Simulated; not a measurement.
# What r²SCAN and CCSD(T) cost for SiH3TeOCl

SiH3TeOCl (SMILES O[SiH](Cl)[TeH]) has 7 atoms, and is taken here as neutral and with spin multiplicity 1. A run at the CCSD(T)/def2-SVP level (91 basis functions) needed 27 s, on 1 thread of an Intel Xeon at 2.5 GHz (Skylake/Cascade Lake). Every run below took under a minute.

Neighbour distances include: Si–Te 2.48 Å, Si–Cl 2.07 Å, Si–O 1.65 Å, Te–H 1.67 Å. Single points, computed with an electronic-structure code. Settings: core potential. Each one ran with 1 thread of an Intel Xeon at 2.5 GHz (Skylake/Cascade Lake).

| Method | Basis | Energy (hartree) | Correlation energy (hartree) | HOMO–LUMO gap (eV) | Dipole (D) | Wall time | Notes |
| --- | --- | --- | --- | --- | --- | --- | --- |
| PBE0 | def2-TZVPD (215 functions) | −1094.58273 | – | 5.87 | 1.73 | 33 s | also forces |
| MP2 | def2-TZVPP (207 functions) | −1093.24333 | −1.01557 | – | – | 24 s | 15 frozen orbitals |
| CCSD(T) | def2-SVP (91 functions) | −1092.43544 | −0.58677 | – | – | 27 s | 15 frozen orbitals |

No ratio to PBE0/def2-TZVPD is drawn for MP2/def2-TZVPP or CCSD(T)/def2-SVP, since the runs differ in settings.

Another geometry was used too. Neighbour distances include: Si–Te 2.48 Å, Si–Cl 2.03 Å, Si–O 1.62 Å, Te–H 1.64 Å. Single point, run with an electronic-structure code. Settings: def2-SVP (91 functions); no search from other starts; core potential. r²SCAN-D4 took 6.6 s on 1 thread of an Intel Xeon at 2.5 GHz (Skylake/Cascade Lake). Result: energy −1094.56399 hartree, HOMO–LUMO gap 4.77 eV.

The CCSD(T)/def2-SVP run was launched with `dft run input.yaml --threads 1 --pin off --max-ram 2610MiB --events-out events.jsonl --progress --plain --runs-dir runs`.

Each time is the wall time of a single run on a shared host, where other jobs can slow it. The times of the program are those of a development build of December 2026. Unless noted, its times include a search for a lower state from other starts. Results belong to these settings; their convergence is not shown here.
